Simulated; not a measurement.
# What BLYP and CCSD(T) cost for GeSiH6SO

GeSiH6SO (SMILES S[SiH2][O][GeH3]) has 10 atoms, and is taken here as neutral and with spin multiplicity 1. A run at the CCSD(T)/def2-TZVPP level (247 basis functions) finished in 39 s, on 4 threads of an Intel Xeon 6975P-C (Granite Rapids). Every run below took under a minute.

Neighbour distances include: Ge–O 1.78 Å, Si–S 2.14 Å, Si–O 1.63 Å, Ge–H 1.53 to 1.54 Å. Single points, computed with an electronic-structure code. Hardware for each run: 4 threads of an Intel Xeon 6975P-C (Granite Rapids).

| Method | Basis | Energy (hartree) | Correlation energy (hartree) | HOMO–LUMO gap (eV) | Dipole (D) | Wall time | Notes |
| --- | --- | --- | --- | --- | --- | --- | --- |
| BLYP-D4 | def2-TZVPP (247 functions) | −2843.70753 | – | 5.37 | – | 1.1 s |  |
| revPBE-D4 | def2-TZVPP (247 functions) | −2843.36068 | – | 5.49 | – | 1.1 s |  |
| B97M-V | def2-TZVPP (247 functions) | −2843.08336 | – | 6.01 | – | 3.9 s |  |
| r²SCAN-D4 | def2-TZVPP (247 functions) | −2843.56672 | – | 6.05 | 1.33 | 2.5 s | also forces |
| HSE06-D4 | def2-TZVPP (247 functions) | −2843.04458 | – | 6.75 | – | 2.2 s |  |
| PBE0-D4 | def2-TZVPP (247 functions) | −2843.06243 | – | 7.52 | – | 2.0 s |  |
| ωB97X-V | def2-TZVPP (247 functions) | −2843.34532 | – | 11.93 | – | 4.2 s |  |
| B2PLYP | def2-TZVPP (247 functions) | −2842.99755 | – | – | – | 3.0 s | 20 frozen orbitals |
| MP2 | def2-QZVPP (466 functions) | −2841.52040 | −1.10742 | – | – | 14 s | 20 frozen orbitals |
| RPA@PBE | def2-TZVPP (247 functions) | −2841.60508 | −1.33452 | – | – | 2.8 s | 20 frozen orbitals |
| CCSD(T) | def2-TZVPP (247 functions) | −2841.22129 | −0.87543 | – | – | 39 s | 20 frozen orbitals |

On like hardware and at like settings, B2PLYP/def2-TZVPP took about 2.7 times as long as BLYP-D4/def2-TZVPP, RPA@PBE/def2-TZVPP about 2.6 times and CCSD(T)/def2-TZVPP about 35 times. No ratio to BLYP-D4/def2-TZVPP is drawn for r²SCAN-D4/def2-TZVPP or MP2/def2-QZVPP, since the runs differ in settings.

The CCSD(T)/def2-TZVPP run was launched with `dft run in.yaml --threads 4 --pin off --events-out ev --progress --plain --max-ram 10444MiB`.

Times are wall-clock times, each measured once on a host shared with other jobs, which makes it rough. The program was a development build of December 2026, and later builds may differ in speed. Unless noted, its times include a search for a lower state from other starts. The results hold for the settings shown, and need not be converged.
